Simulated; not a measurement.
GeSi2H6F2: results and run times by method

GeSi2H6F2 (SMILES F[SiH](F)[GeH2][SiH3]) has 11 atoms, and is taken here as neutral and with spin multiplicity 3, which need not be its ground state. A run at the PBE0/def2-SVPD level (180 basis functions) took 48 s, on 2 threads of an Intel Xeon Platinum 8259CL (Cascade Lake). Every run below took under a minute.

Neighbour distances: Ge–Si 2.37 to 2.38 Å, Si–F 1.62 Å, Ge–H 1.54 Å, Si–H 1.49 Å. Single point, run with an electronic-structure code. Settings: def2-SVPD (180 functions); unrestricted. PBE0 took 48 s on 2 threads of an Intel Xeon Platinum 8259CL (Cascade Lake). Result: energy −2857.91159 hartree.

Another geometry was used too. Neighbour distances: Ge–Si 2.32 to 2.35 Å, Si–F 1.60 Å, Ge–H 1.51 Å, Si–H 1.45 to 1.46 Å. Single point, computed with an electronic-structure code. Settings: def2-SVP (126 functions); unrestricted; no search from other starts. r²SCAN-D4 took 7.8 s on 2 threads of an Intel Xeon Platinum 8259CL (Cascade Lake). Result: energy −2858.44348 hartree.

The PBE0/def2-SVPD run was launched with:
    dft run input.yaml --threads 2 --pin off --max-ram 6090MiB --events-out events.jsonl --progress --plain --runs-dir runs

Times are wall-clock times, each measured once on a shared host, where other jobs can slow it. The program was a development build of December 2026, and later builds may differ in speed. Unless noted, its times include a search for a lower state from other starts. The results hold for the settings shown, and need not be converged.
